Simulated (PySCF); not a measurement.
# C7H8O: results and run times by method

C7H8O (SMILES C=CC1=COC=CC1) has 16 atoms, and is taken here as neutral and with spin multiplicity 1. A TDDFT calculation at the PBE0/def2-SVPD level (227 basis functions) took 38 s in PySCF, on 1 thread of an Intel Xeon Platinum 8375C (Ice Lake).

Neighbour distances: C–O 1.36 Å, C–C 1.32 to 1.51 Å, C–H 1.08 to 1.10 Å. TDDFT calculations with polarisability, computed with PySCF 2.14.0 (with in-house routines). Settings: density fitting. Each one ran with 1 thread of an Intel Xeon Platinum 8375C (Ice Lake).

| Method | Basis | Lowest singlet excitation (eV) | HOMO–LUMO gap (eV) | Wall time | Notes |
| --- | --- | --- | --- | --- | --- |
| OLYP | def2-SVP (152 functions) | 4.00 | 3.41 | 11 s | 3 singlets and 2 triplets; continuum solvent, chloroform |
| PBE0 | def2-SVPD (227 functions) | 4.52 | 5.31 | 38 s | 6 singlets and 2 triplets; also fields on a grid |

No cost ratio is given, since the runs differ in settings.

Times are wall-clock times, each measured once on a shared host, where other jobs can slow it. Results belong to these settings; their convergence is not shown here.
